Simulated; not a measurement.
C6H14O: results and run times by method

C6H14O has 21 atoms, and is taken here with a charge of +1 and with spin multiplicity 2. A run at the MP2/def2-QZVPP level (819 basis functions) needed 18 s, on one NVIDIA H100 GPU and 2 threads of an AMD EPYC 7R13 (Zen 3). Every run below took under a minute.

Neighbour distances: C–O 1.41 to 1.43 Å, C–C 1.51 to 1.52 Å, C–H 1.09 to 1.10 Å. Single points, run with an electronic-structure code. Settings: unrestricted. Each run used one NVIDIA H100 GPU and 2 threads of an AMD EPYC 7R13 (Zen 3).

Method     Basis                       Energy (hartree)  Correlation energy (hartree)  Wall time  Notes
PBE-D4     def2-TZVPP (413 functions)  −311.67390        –                             7.5 s
r²SCAN-D4  def2-TZVPP (413 functions)  −311.89597        –                             8.5 s
B3LYP-D4   def2-TZVPP (413 functions)  −312.10844        –                             4.1 s
PBE0-D4    def2-TZVPP (413 functions)  −311.70981        –                             4.6 s
ωB97M-V    def2-TZVPP (413 functions)  −311.90326        –                             9.0 s
B2PLYP     def2-TZVPP (413 functions)  −311.78496        –                             6.5 s      7 frozen orbitals
MP2        def2-TZVPP (413 functions)  −311.27245        −1.23796                      6.0 s      7 frozen orbitals
MP2        def2-QZVPP (819 functions)  −311.36874        −1.31952                      18 s       7 frozen orbitals

No ratio to PBE-D4/def2-TZVPP is drawn for the higher levels, because of different settings or searches for a lower state.

The MP2/def2-QZVPP run was launched with:
    dft run in.yaml --threads 2 --pin off --events-out ev --progress --plain --max-ram 22528MiB --backend cuda --devices 0, --max-vram 18GiB

Times are wall-clock times, each measured once on a host shared with other jobs, which makes it rough. Other jobs may have used the GPU too. The program was a development build of December 2026, and later builds may differ in speed. Unless noted, its times include a search for a lower state from other starts. The results hold for the settings shown, and need not be converged.
